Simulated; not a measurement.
# Timings for CH3F3InN: HF and r²SCAN

CH3F3InN has 9 atoms, and is taken here as neutral and with spin multiplicity 1. A run at the r²SCAN-D4/def2-SVP level (111 basis functions) finished in 2.8 s, on 2 threads of an Arm Neoverse V1. Every run below took under ten seconds.

Neighbour distances include: In–F 2.13 Å, C–F 1.36 to 1.45 Å, C–N 1.36 Å, N–H 1.01 to 1.02 Å. No bond of normal length joins CH3F2N and InF, which come within 1.86 Å. Single points, computed with an electronic-structure code. Each one ran with 2 threads of an Arm Neoverse V1.
- r²SCAN-D4 (def2-SVP, 111 functions; no search from other starts; core potential): 2.8 s; energy −583.98789 hartree
- HF (STO-3G, 55 functions): 0.60 s; energy −6069.82033 hartree

No cost ratio is given, since the runs differ in settings.

The r²SCAN-D4/def2-SVP run was launched with `dft run input.yaml --threads 2 --pin off --max-ram 4350MiB --events-out events.jsonl --progress --plain --runs-dir runs`.

Times are wall-clock times, each measured once on a host shared with other jobs, which makes it rough. The program was a development build of December 2026, and later builds may differ in speed. Unless noted, its times include a search for a lower state from other starts. Results belong to these settings; their convergence is not shown here.
